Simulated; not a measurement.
# How long does r²SCAN take for MoBr3?

The system is a crystal of composition MoBr3. A run at the r²SCAN level (4 atoms, 8×8×8 k mesh) finished in 13 s, on 1 thread of an AMD EPYC 9R45 (Zen 5). Every run below took under a minute.

Cell: 4 atoms, space group Pm-3m, edges of 5.228 Å, angles of 90°, 35.72 Å³ per atom. Single points with forces, stress and populations, run with an electronic-structure code. Settings: spin-polarised. Each run used 1 thread of an AMD EPYC 9R45 (Zen 5).
- PBE (plane waves to 420 eV with PAW; 4×4×4 mesh): 1.9 s; no gap, pressure 0.1 GPa, net moment 3.00 μB
- r²SCAN (plane waves to 500 eV with PAW; 8×8×8 mesh): 13 s; gap 0.05 eV, pressure −0.5 GPa, net moment 3.00 μB

No ratio is drawn from the two times, since the runs differ in settings.

The r²SCAN run was launched with `dft run input.yaml --threads 1 --pin off --max-ram 2560MiB --backend cpu --events-out ev --progress --plain --runs-dir out`.

Times are wall-clock times, each measured once on a host shared with other jobs, which makes it rough. The times of the program are those of a development build of December 2026. With spin, its times can include a search for a lower state. Gaps are read on the k mesh, which can miss the band edges. Some runs may not have reached the lowest state. The results hold for the settings shown, and need not be converged.
